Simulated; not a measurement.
# Sn7C at 2 levels of theory: results, times and hardware

The system is a crystal of composition Sn7C. A relaxation of cell and atoms at the r²SCAN level (8 atoms, 6×6×6 k mesh) needed 57 s, on 2 threads of a virtual AMD Turin (Zen 5). Every run below took under a minute.

Starting cell: 8 atoms, space group P-43m, edges of 6.198 Å, angles of 90°, 29.76 Å³ per atom. Relaxation of cell and atoms, run with an electronic-structure code. Settings: plane waves to 500 eV with PAW; a 6×6×6 k mesh; no spin polarisation. r²SCAN took 57 s on 2 threads of a virtual AMD Turin (Zen 5). Result: relaxed volume 29.70 Å³/atom, no gap.

Starting cell: 8 atoms, space group P-43m, edges of 6.102 Å, angles of 90°, 28.41 Å³ per atom. Relaxation of cell and atoms, run with an electronic-structure code. Settings: plane waves to 420 eV with PAW; a 4×4×4 k mesh; no spin polarisation. PBE took 42 s on 2 threads of an Intel Xeon Platinum 8175M (Skylake). Result: relaxed volume 30.54 Å³/atom, no gap.

The r²SCAN run was launched with `dft run input.yaml --threads 2 --pin off --max-ram 5120MiB --backend cpu --events-out ev --progress --plain --runs-dir out`.

Times are wall-clock times, each measured once on a shared host, where other jobs can slow it. The program was a development build of December 2026, and later builds may differ in speed. Results belong to these settings; their convergence is not shown here.
